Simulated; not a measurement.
The cost of calculations on C2H12BNSi2

C2H12BNSi2 (SMILES BN[SiH]([SiH3])CC) has 18 atoms, and is taken here as neutral and with spin multiplicity 1. A run at the CCSD(T)/def2-SVP level (152 basis functions) took 27 s, on 4 threads of an Arm Neoverse V1. Every run below took under a minute.

Neighbour distances include: Si–Si 2.35 Å, Si–N 1.78 Å, Si–C 1.89 Å, C–C 1.53 Å. Single points, run with an electronic-structure code. Each run used 4 threads of an Arm Neoverse V1.

Method   Basis                       Energy (hartree)  Correlation energy (hartree)  Wall time  Notes
MP2      def2-TZVPP (376 functions)  −740.78823        −0.92256                      11 s       14 frozen orbitals
CCSD(T)  def2-SVP (152 functions)    −740.34361        −0.86215                      27 s       14 frozen orbitals

No cost ratio is given, since the runs differ in settings.

Another geometry was used too. Neighbour distances include: Si–Si 2.31 Å, Si–N 1.76 Å, Si–C 1.91 Å, C–C 1.53 Å. Single point, computed with an electronic-structure code. Settings: def2-SVP (152 functions); no search from other starts. r²SCAN-D4 took 2.1 s on 4 threads of an Arm Neoverse V1. Result: energy −741.61076 hartree.

The CCSD(T)/def2-SVP run was launched with:
    dft run input.yaml --threads 4 --pin off --max-ram 7830MiB --events-out events.jsonl --progress --plain --runs-dir runs

Times are wall-clock times, each measured once on a host shared with other jobs, which makes it rough. The times of the program are those of a development build of December 2026. Unless noted, its times include a search for a lower state from other starts. Results belong to these settings; their convergence is not shown here.
